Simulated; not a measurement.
# How long does PBE0 take for NaSiHSO?

NaSiHSO has 5 atoms, and is taken here as neutral and with spin multiplicity 3, which need not be its ground state. A run at the PBE0/def2-TZVPD level (173 basis functions) finished in 85 s, on 1 thread of an Intel Xeon at 2.5 GHz (Skylake/Cascade Lake).

Neighbour distances include: Si–S 2.02 Å, Na–S 2.80 Å, Na–Si 2.78 Å, Si–O 1.58 Å. Single point, computed with an electronic-structure code. Settings: def2-TZVPD (173 functions); unrestricted. PBE0 took 85 s on 1 thread of an Intel Xeon at 2.5 GHz (Skylake/Cascade Lake). Result: energy −925.39972 hartree.

Another geometry was used too. Neighbour distances include: Si–S 2.04 Å, Na–S 2.86 Å, Na–Si 2.77 Å, Si–O 1.53 Å. Single point, run with an electronic-structure code. Settings: def2-SVP (70 functions); unrestricted; no search from other starts. r²SCAN-D4 took 11 s on 1 thread of an Intel Xeon at 2.5 GHz (Skylake/Cascade Lake). Result: energy −925.32799 hartree.

The PBE0/def2-TZVPD run was launched with `dft run input.yaml --threads 1 --pin off --max-ram 2610MiB --events-out events.jsonl --progress --plain --runs-dir runs`.

Times are wall-clock times, each measured once on a shared host, where other jobs can slow it. The times of the program are those of a development build of December 2026. Unless noted, its times include a search for a lower state from other starts. The results hold for the settings shown, and need not be converged.
